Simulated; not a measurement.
What HF and r²SCAN cost for AlGeSiH7

AlGeSiH7 has 10 atoms, and is taken here as neutral and with spin multiplicity 1. A run at the r²SCAN-D4/def2-SVP level (103 basis functions) took 2.0 s, on 2 threads of an Intel Xeon Platinum 8259CL (Cascade Lake). Every run below took under ten seconds.

Neighbour distances include: Ge–Si 2.49 Å, Al–Ge 2.72 Å, Al–Si 2.73 Å, Ge–H 1.63 Å. Single points, computed with an electronic-structure code. Each run used 2 threads of an Intel Xeon Platinum 8259CL (Cascade Lake).

Method     Basis                     Energy (hartree)  HOMO–LUMO gap (eV)  Wall time  Notes
r²SCAN-D4  def2-SVP (103 functions)  −2612.57218       3.34                2.0 s      no search from other starts
HF         STO-3G (43 functions)     −2580.30794       –                   0.30 s

No cost ratio is given, since the runs differ in settings.

The r²SCAN-D4/def2-SVP run was launched with:
    dft run input.yaml --threads 2 --pin off --max-ram 4350MiB --events-out events.jsonl --progress --plain --runs-dir runs

Each time is the wall time of a single run on a shared host, where other jobs can slow it. The program was a development build of December 2026, and later builds may differ in speed. Unless noted, its times include a search for a lower state from other starts. The results hold for the settings shown, and need not be converged.
